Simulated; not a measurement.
The cost of calculations on WS3O

WS3O has 5 atoms, and is taken here with a charge of −2 and with spin multiplicity 3, which need not be its ground state. A run at the PBE0-D4/def2-TZVPD level (221 basis functions) needed 35 s, on 4 threads of an Arm Neoverse V2.

Neighbour distances: W–S 2.24 Å, W–O 1.74 Å. Single points, run with an electronic-structure code. Settings: def2-TZVPD (221 functions); unrestricted; no search from other starts; core potential. Each one ran with 4 threads of an Arm Neoverse V2.

Method     Energy (hartree)  Wall time  Notes
PBE-D4     −1336.62543       17 s       started from an earlier run
r²SCAN-D4  −1337.07053       48 s       started from an earlier run
PBE0-D4    −1336.62875       35 s

No ratio to PBE-D4 is drawn for r²SCAN-D4 or PBE0-D4, because of different settings or a start from an earlier run. The highest filled level lies above zero in at least one run, where the extra charge is then held only by the finite basis.

The PBE0-D4 run was launched with:
    dft run in.yaml --threads 4 --pin off --events-out ev --progress --plain --max-ram 3916MiB

Each time is the wall time of a single run on a shared host, where other jobs can slow it. The program was a development build of December 2026, and later builds may differ in speed. Results belong to these settings; their convergence is not shown here.
